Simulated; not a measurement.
# How long does CCSD(T) take for SiH3BrClF?

SiH3BrClF has 7 atoms, and is taken here as neutral and with spin multiplicity 1. A run at the CCSD(T)/def2-TZVPP level (205 basis functions) took 2.3 min, on 4 threads of an Arm Neoverse N1. Every run below took under five minutes.

Neighbour distances: Si–Cl 2.04 Å, Si–F 1.60 Å, Br–H 1.42 Å, Si–H 1.47 Å. No bond of normal length joins SiH2ClF and HBr, which come within 2.43 Å. The geometry need not be a minimum. Single points, computed with an electronic-structure code. Hardware for each run: 4 threads of an Arm Neoverse N1.

| Method | Basis | Energy (hartree) | Correlation energy (hartree) | HOMO–LUMO gap (eV) | Wall time | Notes |
| --- | --- | --- | --- | --- | --- | --- |
| BLYP-D4 | def2-TZVPP (205 functions) | −3425.69626 | – | – | 2.4 s |  |
| PBE-D4 | def2-TZVPP (205 functions) | −3424.85532 | – | – | 2.4 s |  |
| B97M-V | def2-TZVPP (205 functions) | −3424.98725 | – | – | 11 s |  |
| r²SCAN-D4 | def2-TZVPP (205 functions) | −3425.56696 | – | – | 5.5 s |  |
| HF | STO-3G (44 functions) | −3384.68066 | – | – | 0.20 s |  |
| B3LYP-D4 | def2-TZVPP (205 functions) | −3425.75625 | – | – | 3.4 s |  |
| PBE0-D4 | def2-TZVPP (205 functions) | −3425.01298 | – | 8.61 | 4.1 s |  |
| ωB97M-V | def2-TZVPP (205 functions) | −3425.46145 | – | – | 12 s |  |
| PBE-QIDH | def2-TZVPP (205 functions) | −3424.52536 | – | – | 6.5 s | 20 frozen orbitals |
| MP2 | def2-QZVPP (376 functions) | −3423.52980 | −1.22552 | – | 21 s | 20 frozen orbitals |
| RPA@PBE | def2-TZVPP (205 functions) | −3423.52690 | −1.35576 | – | 5.5 s | 20 frozen orbitals |
| CCSD(T) | def2-TZVPP (205 functions) | −3423.14848 | −0.92093 | – | 2.3 min | 20 frozen orbitals |

On like hardware and at like settings, PBE-QIDH/def2-TZVPP took about 2.8 times as long as PBE-D4/def2-TZVPP, RPA@PBE/def2-TZVPP about 2.3 times and CCSD(T)/def2-TZVPP about 58 times. No ratio to PBE-D4/def2-TZVPP is drawn for MP2/def2-QZVPP, since the runs differ in settings.

The CCSD(T)/def2-TZVPP run was launched with `dft run in.yaml --threads 4 --pin off --events-out ev --progress --plain --max-ram 9574MiB`.

Each time is the wall time of a single run on a shared host, where other jobs can slow it. The times of the program are those of a development build of December 2026. Unless noted, its times include a search for a lower state from other starts. Results belong to these settings; their convergence is not shown here.
